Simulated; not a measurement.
SmC2: results and run times by method

The system is a crystal of composition SmC2. A run at the r²SCAN level (3 atoms, 10×10×10 k mesh) finished in 17 min, on 4 threads of an Arm Neoverse V2.

Cell: 3 atoms, space group I4/mmm, edges of 4.151 Å, angles of 125.9°, 125.9° and 80°, 15.09 Å³ per atom. Single points with forces, stress and bands on a path, computed with an electronic-structure code. Settings: all-electron LAPW; a 10×10×10 k mesh; spin-polarised. Hardware for each run: 4 threads of an Arm Neoverse V2.

Method  Gap (eV)  Pressure (GPa)  Net moment (μB)  Wall time
LDA     none      −3.8            5.60             98 s
PBEsol  none      −0.3            5.60             89 s
r²SCAN  none      3.7             5.53             17 min

No ratio to LDA is drawn for r²SCAN, because of possibly different states.

The r²SCAN run was launched with:
    dft run input.yaml --threads 4 --pin off --max-ram 12288MiB --backend cpu --events-out ev --progress --plain --runs-dir out

Times are wall-clock times, each measured once on a host shared with other jobs, which makes it rough. The program was a development build of December 2026, and later builds may differ in speed. With spin, its times can include a search for a lower state. Some runs may not have reached the lowest state. Results belong to these settings; their convergence is not shown here.
